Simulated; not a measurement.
# C2H8AlIn at 11 levels of theory: results, times and hardware

C2H8AlIn (SMILES [CH3][Al]([CH3])[InH2]) has 12 atoms, and is taken here as neutral and with spin multiplicity 1. A run at the CCSD(T)/def2-TZVPP level (266 basis functions) finished in 61 s, on 4 threads of an AMD EPYC 9R45 (Zen 5). Every run below took under five minutes.

Neighbour distances: In–Al 2.67 Å, Al–C 1.96 Å, In–H 1.74 Å, C–H 1.09 to 1.10 Å. Single points, run with an electronic-structure code. Settings: core potential. Hardware for each run: 4 threads of an AMD EPYC 9R45 (Zen 5).

| Method | Basis | Energy (hartree) | Correlation energy (hartree) | HOMO–LUMO gap (eV) | Dipole (D) | Wall time | Notes |
| --- | --- | --- | --- | --- | --- | --- | --- |
| LDA | def2-TZVPP (266 functions) | −511.45003 | – | 2.70 | – | 0.70 s |  |
| revPBE-D4 | def2-TZVPP (266 functions) | −513.61125 | – | 2.90 | – | 1.0 s |  |
| B97M-V | def2-TZVPP (266 functions) | −513.56819 | – | 3.06 | – | 3.6 s |  |
| r²SCAN-D4 | def2-TZVPP (266 functions) | −513.60956 | – | 3.26 | 1.81 | 1.9 s | also forces |
| BHLYP-D4 | def2-TZVPP (266 functions) | −513.49537 | – | 6.05 | – | 1.5 s |  |
| HSE06-D4 | def2-TZVPP (266 functions) | −513.39218 | – | 3.76 | – | 1.6 s |  |
| PBE0-D4 | def2-TZVPP (266 functions) | −513.40578 | – | 4.51 | – | 1.4 s |  |
| PBE-QIDH | def2-TZVPP (266 functions) | −513.09341 | – | – | – | 2.5 s | 11 frozen orbitals |
| MP2 | def2-QZVPP (506 functions) | −512.50768 | −0.94805 | – | – | 9.0 s | 11 frozen orbitals |
| RPA@PBE | def2-TZVPP (266 functions) | −512.70978 | −1.21587 | – | – | 2.8 s | 11 frozen orbitals |
| CCSD(T) | def2-TZVPP (266 functions) | −512.34921 | −0.80170 | – | – | 61 s | 11 frozen orbitals |

With matching settings and hardware, PBE-QIDH/def2-TZVPP took about 2.5 times as long as revPBE-D4/def2-TZVPP, RPA@PBE/def2-TZVPP about 2.8 times and CCSD(T)/def2-TZVPP about 61 times. No ratio to revPBE-D4/def2-TZVPP is drawn for r²SCAN-D4/def2-TZVPP or MP2/def2-QZVPP, since the runs differ in settings.

The CCSD(T)/def2-TZVPP run was launched with `dft run in.yaml --threads 4 --pin off --events-out ev --progress --plain --max-ram 10444MiB`.

Times are wall-clock times, each measured once on a host shared with other jobs, which makes it rough. The program was a development build of December 2026, and later builds may differ in speed. Unless noted, its times include a search for a lower state from other starts. The results hold for the settings shown, and need not be converged.
